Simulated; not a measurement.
What HF and r²SCAN cost for C3H4Al

C3H4Al (SMILES [AlH2][C]1=[C-]C1) has 8 atoms, and is taken here with a charge of −1 and with spin multiplicity 1. A run at the r²SCAN-D4/def2-SVPD level (116 basis functions) took 3.6 s, on 2 threads of an Intel Xeon at 2.5 GHz (Skylake/Cascade Lake).

Neighbour distances: Al–C 1.88 Å, C–C 1.36 to 1.54 Å, Al–H 1.60 to 1.61 Å, C–H 1.10 Å. Single points, computed with an electronic-structure code. Each run used 2 threads of an Intel Xeon at 2.5 GHz (Skylake/Cascade Lake).

Method     Basis                      Energy (hartree)  HOMO–LUMO gap (eV)  Wall time  Notes
r²SCAN-D4  def2-SVPD (116 functions)  −358.77330        1.46                3.6 s      no search from other starts
HF         STO-3G (28 functions)      −353.21818        –                   0.33 s

No ratio is drawn from the two times, since the runs differ in settings. The highest filled level lies above zero in at least one run, where the extra charge is then held only by the finite basis.

The r²SCAN-D4/def2-SVPD run was launched with:
    dft run input.yaml --threads 2 --pin off --max-ram 4350MiB --events-out events.jsonl --progress --plain --runs-dir runs

Times are wall-clock times, each measured once on a host shared with other jobs, which makes it rough. The program was a development build of December 2026, and later builds may differ in speed. Unless noted, its times include a search for a lower state from other starts. Results belong to these settings; their convergence is not shown here.
